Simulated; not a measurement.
# What PBE and CCSD(T) cost for In2Ga

In2Ga has 3 atoms, and is taken here with a charge of −1 and with spin multiplicity 1. A run at the CCSD(T)/def2-TZVPPD level (166 basis functions) needed 14 s, on 4 threads of an AMD EPYC 9R45 (Zen 5), building on an earlier run. Every run below took under a minute.

Neighbour distances: In–In 2.93 Å, In–Ga 2.64 Å. Single points, run with an electronic-structure code. Settings: no search from other starts; core potential; started from an earlier run. Each run used 4 threads of an AMD EPYC 9R45 (Zen 5).

| Method | Basis | Energy (hartree) | Correlation energy (hartree) | HOMO–LUMO gap (eV) | Wall time | Notes |
| --- | --- | --- | --- | --- | --- | --- |
| BLYP-D4 | def2-TZVPD (166 functions) | −2305.20543 | – | 0.31 | 0.75 s |  |
| PBE-D4 | def2-TZVPD (166 functions) | −2304.92549 | – | 0.31 | 0.70 s |  |
| r²SCAN-D4 | def2-TZVPD (166 functions) | −2305.32505 | – | 0.43 | 1.4 s | also forces |
| HF | def2-TZVPD (166 functions) | −2301.69546 | – | 4.84 | 1.6 s |  |
| PBE0-D4 | def2-TZVPD (166 functions) | −2304.94547 | – | 1.45 | 1.2 s |  |
| r²SCANh-D4 | def2-TZVPD (166 functions) | −2305.28485 | – | 0.87 | 1.5 s |  |
| PBE-QIDH | def2-TZVPD (166 functions) | −2304.18611 | – | – | 1.9 s | 17 frozen orbitals |
| MP2 | def2-TZVPD (166 functions) | −2302.50487 | −0.80936 | – | 1.6 s | 17 frozen orbitals |
| RPA@PBE | def2-TZVPD (166 functions) | −2302.75426 | −1.11435 | – | 4.6 s | 17 frozen orbitals |
| CCSD(T) | def2-TZVPPD (166 functions) | −2302.51061 | −0.81510 | – | 14 s | 17 frozen orbitals |

No ratio to PBE-D4/def2-TZVPD is drawn for the higher levels, because of different settings or a start from an earlier run. The highest filled level lies above zero in at least one run, where the extra charge is then held only by the finite basis.

The CCSD(T)/def2-TZVPPD run was launched with `dft run in.yaml --threads 4 --pin off --events-out ev --progress --plain --max-ram 3916MiB`.

Times are wall-clock times, each measured once on a shared host, where other jobs can slow it. The times of the program are those of a development build of December 2026. The results hold for the settings shown, and need not be converged.
